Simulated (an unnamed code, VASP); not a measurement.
# The cost of calculations on WCl

The system is a crystal of composition WCl. A run at the r²SCAN level (2 atoms, 11×11×11 k mesh) finished in 17 min in VASP, with 1 MPI rank on an AMD EPYC 7R43 (Zen 3).

Starting cell: 2 atoms, space group Fmmm, edges of 4.268, 4.238 and 4.080 Å, angles of 61.7°, 61° and 57.3°, 26.00 Å³ per atom. Relaxation of cell and atoms, computed with the unnamed code. Settings: plane waves to 420 eV with PAW; a 6×6×6 k mesh; no spin polarisation; PBE. Result: relaxed volume 16.05 Å³/atom, no gap.

Another cell: 2 atoms, space group Fmmm, edges of 3.983, 4.127 and 3.983 Å, angles of 63.1°, 86.5° and 116.9°, 24.52 Å³ per atom. Single point with forces and stress, run with VASP 6.6.1. Settings: plane waves to 520 eV with PAW (Cl, W_sv); an 11×11×11 k mesh; no spin polarisation. r²SCAN took 17 min with 1 MPI rank on an AMD EPYC 7R43 (Zen 3). Result: no gap, pressure −16.2 GPa.

The time of r²SCAN includes a first step with PBE, which took 2.3 min. A busy host probably lengthened the run of r²SCAN.

Each step of the r²SCAN run was launched with `mpirun -np 1 vasp_std > vasp.out`.

Times are wall-clock times, each measured once on a shared host, where other jobs can slow it. The results hold for the settings shown, and need not be converged.
